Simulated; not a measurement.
What PBE and CCSD(T) cost for C2H3NSi

C2H3NSi has 7 atoms, and is taken here as neutral and with spin multiplicity 1. A run at the CCSD(T)/def2-TZVPP level (177 basis functions) took 1.7 min, on 2 threads of an Intel Xeon Platinum 8175M (Skylake). Every run below took under five minutes.

Neighbour distances: Si–C 1.64 to 1.84 Å, C–N 1.30 Å, N–H 1.01 to 1.02 Å, C–H 1.08 Å. Single points, computed with an electronic-structure code. Settings: def2-TZVPP (177 functions). Each run used 2 threads of an Intel Xeon Platinum 8175M (Skylake).

Method     Energy (hartree)  Correlation energy (hartree)  HOMO–LUMO gap (eV)  Wall time  Notes
PBE-D4     −421.80973        –                             –                   2.7 s
r²SCAN-D4  −422.00635        –                             –                   4.0 s
B3LYP-D4   −422.13839        –                             –                   3.8 s
PBE0-D4    −421.82345        –                             3.48                3.6 s
ωB97M-V    −422.02760        –                             –                   9.5 s
CCSD(T)    −421.38431        −0.70228                      –                   1.7 min    8 frozen orbitals

On like hardware and at like settings, r²SCAN-D4 took about 1.5 times as long as PBE-D4, ωB97M-V about 3.5 times and CCSD(T) about 37 times.

The CCSD(T) run was launched with:
    dft run in.yaml --threads 2 --pin off --events-out ev --progress --plain --max-ram 4352MiB

Each time is the wall time of a single run on a host shared with other jobs, which makes it rough. The program was a development build of December 2026, and later builds may differ in speed. Unless noted, its times include a search for a lower state from other starts. Results belong to these settings; their convergence is not shown here.
